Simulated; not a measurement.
# What PBE and CCSD(T) cost for ScSi4

ScSi4 has 5 atoms, and is taken here with a charge of −1 and with spin multiplicity 1. A run at the CCSD(T)/def2-TZVPPD level (259 basis functions) needed 8.1 min, on 4 threads of an Arm Neoverse V1, building on an earlier run.

Neighbour distances: Sc–Si 2.63 to 2.64 Å, Si–Si 2.22 to 2.24 Å. Single points, computed with an electronic-structure code. Settings: no search from other starts; started from an earlier run. Hardware for each run: 4 threads of an Arm Neoverse V1.

| Method | Basis | Energy (hartree) | Correlation energy (hartree) | HOMO–LUMO gap (eV) | Wall time | Notes |
| --- | --- | --- | --- | --- | --- | --- |
| PBE-D4 | def2-TZVPD (220 functions) | −1917.91679 | – | 0.50 | 3.9 s | also forces |
| revPBE-D4 | def2-TZVPD (220 functions) | −1918.39218 | – | 0.51 | 3.1 s |  |
| r²SCAN-D4 | def2-TZVPD (220 functions) | −1918.55484 | – | 0.62 | 7.5 s |  |
| PBE0-D4 | def2-TZVPD (220 functions) | −1918.01984 | – | 1.73 | 6.0 s |  |
| r²SCANh-D4 | def2-TZVPD (220 functions) | −1918.53360 | – | 1.09 | 9.0 s |  |
| ωB97M-V | def2-TZVPD (220 functions) | −1918.53895 | – | 4.79 | 23 s |  |
| MP2 | def2-TZVPD (220 functions) | −1916.18137 | −0.78647 | – | 6.0 s | 25 frozen orbitals |
| CCSD(T) | def2-TZVPPD (259 functions) | −1916.27581 | −0.87981 | – | 8.1 min | 25 frozen orbitals |

No ratio to PBE-D4/def2-TZVPD is drawn for the higher levels, since the runs differ in settings.

The CCSD(T)/def2-TZVPPD run was launched with `dft run in.yaml --threads 4 --pin off --events-out ev --progress --plain --max-ram 4787MiB`.

Each time is the wall time of a single run on a shared host, where other jobs can slow it. The times of the program are those of a development build of December 2026. Results belong to these settings; their convergence is not shown here.
